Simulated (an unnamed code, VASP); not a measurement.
# Timings for Ca11NbO12: PBEsol, HSE06 and more

The system is a supercell of composition Ca11NbO12 with a charge of +1 per cell. A run at the HSE06 level (24 atoms, 1×1×1 shifted k mesh) took 18 min in VASP, with 4 MPI ranks on an Intel Xeon Platinum 8259CL (Cascade Lake).

Cell: 24 atoms, edges of 6.742, 6.742 and 10.114 Å, angles of 60°, 13.55 Å³ per atom. Single points with forces, stress and populations, run with VASP 6.6.1. Settings: plane waves to 520 eV with PAW (Ca_sv, Nb_sv, O); a 1×1×1 shifted k mesh; spin-polarised; symmetry off.
- PBEsol: 6.3 min with 1 MPI rank on an Intel Xeon Platinum 8375C (Ice Lake); largest force 0.065 eV/Å, net moment 1.99 μB
- HSE06 (PRECFOCK = Fast; also fields on a grid): 18 min with 4 MPI ranks on an Intel Xeon Platinum 8259CL (Cascade Lake); largest force 0.345 eV/Å, net moment 2.00 μB
- HSE06 (PRECFOCK = Fast; also fields on a grid): 5.2 min on one NVIDIA H100 GPU and 1 MPI rank on an AMD EPYC 7R13 (Zen 3); largest force 0.333 eV/Å, net moment 2.00 μB

No ratio to PBEsol is drawn for HSE06 (CPU) or HSE06 (GPU), since the runs differ in hardware and settings. The times of HSE06 (CPU) and HSE06 (GPU) include a first step with PBE, which took 1.8 min and 63 s. A busy host probably lengthened the run of HSE06 (GPU).

The cell is the same as above. Single points with forces, populations and analysis of states, run with the unnamed code. Settings: a 1×1×1 shifted k mesh; spin-polarised; symmetry off.
- r²SCAN (plane waves to 500 eV with PAW): gap 0.83 eV, largest force 0.373 eV/Å, net moment 2.00 μB
- HSE06 (plane waves to 420 eV with PAW): gap 1.96 eV, largest force 0.373 eV/Å, net moment 2.00 μB

Each step of the HSE06 (VASP, CPU) run was launched with `mpirun -np 4 vasp_std > vasp.out`.

Each time is the wall time of a single run on a host shared with other jobs, which makes it rough. Other jobs may have used the GPU too. Gaps lie between the cell's highest filled and lowest empty level on the k mesh. The 1×1×1 mesh is coarse, and a denser one would cost more. The results hold for the settings shown, and need not be converged.
